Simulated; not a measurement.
# What BLYP and CCSD(T) cost for C2H2ClF2I

C2H2ClF2I (SMILES FC(F)C(Cl)I) has 8 atoms, and is taken here as neutral and with spin multiplicity 1. A run at the CCSD(T)/def2-TZVPP level (244 basis functions) took 7.0 min, on 4 threads of an Arm Neoverse V1. Every run below took under ten minutes.

Neighbour distances include: C–I 2.14 Å, C–Cl 1.75 Å, C–F 1.35 Å, C–C 1.52 Å. Single points, run with an electronic-structure code. Settings: core potential. Each run used 4 threads of an Arm Neoverse V1.

| Method | Basis | Energy (hartree) | Correlation energy (hartree) | HOMO–LUMO gap (eV) | Dipole (D) | Wall time | Notes |
| --- | --- | --- | --- | --- | --- | --- | --- |
| BLYP-D4 | def2-TZVPP (244 functions) | −1035.04677 | – | 4.01 | – | 2.5 s |  |
| revPBE-D4 | def2-TZVPP (244 functions) | −1035.02578 | – | 4.11 | – | 2.5 s |  |
| B97M-V | def2-TZVPP (244 functions) | −1034.93056 | – | 4.64 | – | 13 s |  |
| r²SCAN-D4 | def2-TZVPP (244 functions) | −1035.09904 | – | 4.52 | 0.52 | 6.5 s | also forces |
| BHLYP-D4 | def2-TZVPP (244 functions) | −1034.97370 | – | 8.16 | – | 4.5 s |  |
| HSE06-D4 | def2-TZVPP (244 functions) | −1034.70408 | – | 5.40 | – | 4.6 s |  |
| PBE0-D4 | def2-TZVPP (244 functions) | −1034.72576 | – | 6.17 | – | 4.3 s |  |
| PBE-QIDH | def2-TZVPP (244 functions) | −1034.44771 | – | – | – | 8.0 s | 13 frozen orbitals |
| MP2 | def2-QZVPP (440 functions) | −1033.85667 | −1.77643 | – | – | 27 s | 13 frozen orbitals |
| RPA@PBE | def2-TZVPP (244 functions) | −1034.16805 | −2.18646 | – | – | 8.0 s | 13 frozen orbitals |
| CCSD(T) | def2-TZVPP (244 functions) | −1033.61477 | −1.56037 | – | – | 7.0 min | 13 frozen orbitals |

At the same numerical settings on the same kind of machine, PBE-QIDH/def2-TZVPP took about 3.2 times as long as BLYP-D4/def2-TZVPP, RPA@PBE/def2-TZVPP about 3.2 times and CCSD(T)/def2-TZVPP about 170 times. No ratio to BLYP-D4/def2-TZVPP is drawn for r²SCAN-D4/def2-TZVPP or MP2/def2-QZVPP, since the runs differ in settings.

The CCSD(T)/def2-TZVPP run was launched with `dft run in.yaml --threads 4 --pin off --events-out ev --progress --plain --max-ram 10444MiB`.

Times are wall-clock times, each measured once on a host shared with other jobs, which makes it rough. The times of the program are those of a development build of December 2026. Unless noted, its times include a search for a lower state from other starts. The results hold for the settings shown, and need not be converged.
